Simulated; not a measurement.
# Ge3Si3: results and run times by method

Ge3Si3 has 6 atoms, and is taken here as neutral and with spin multiplicity 1. A run at the CCSD(T)/def2-SVP level (150 basis functions) took 35 s, on 4 threads of an Arm Neoverse V2, building on an earlier run. Every run below took under a minute.

Neighbour distances: Ge–Ge 2.43 Å, Ge–Si 2.36 to 2.52 Å, Si–Si 2.33 to 2.58 Å. Single points, computed with an electronic-structure code. Settings: no search from other starts; started from an earlier run. Hardware for each run: 4 threads of an Arm Neoverse V2.

| Method | Basis | Energy (hartree) | Correlation energy (hartree) | HOMO–LUMO gap (eV) | Dipole (D) | Wall time | Notes |
| --- | --- | --- | --- | --- | --- | --- | --- |
| BLYP-D4 | def2-TZVP (255 functions) | −7099.73575 | – | 1.44 | – | 4.8 s |  |
| PBE-D4 | def2-TZVP (255 functions) | −7098.18230 | – | 1.47 | 0.10 | 5.5 s | also forces |
| r²SCAN-D4 | def2-TZVP (255 functions) | −7099.41504 | – | 1.64 | – | 12 s |  |
| B3LYP-D4 | def2-TZVP (255 functions) | −7099.71072 | – | 2.43 | – | 11 s |  |
| PBE0-D4 | def2-TZVP (255 functions) | −7098.38326 | – | 2.73 | – | 14 s |  |
| CCSD(T) | def2-SVP (150 functions) | −7092.72548 | −0.99463 | – | – | 35 s | 42 frozen orbitals |

No ratio to PBE-D4/def2-TZVP is drawn for the higher levels, since the runs differ in settings.

The CCSD(T)/def2-SVP run was launched with `dft run in.yaml --threads 4 --pin off --events-out ev --progress --plain --max-ram 4787MiB`.

Times are wall-clock times, each measured once on a host shared with other jobs, which makes it rough. The program was a development build of December 2026, and later builds may differ in speed. Results belong to these settings; their convergence is not shown here.
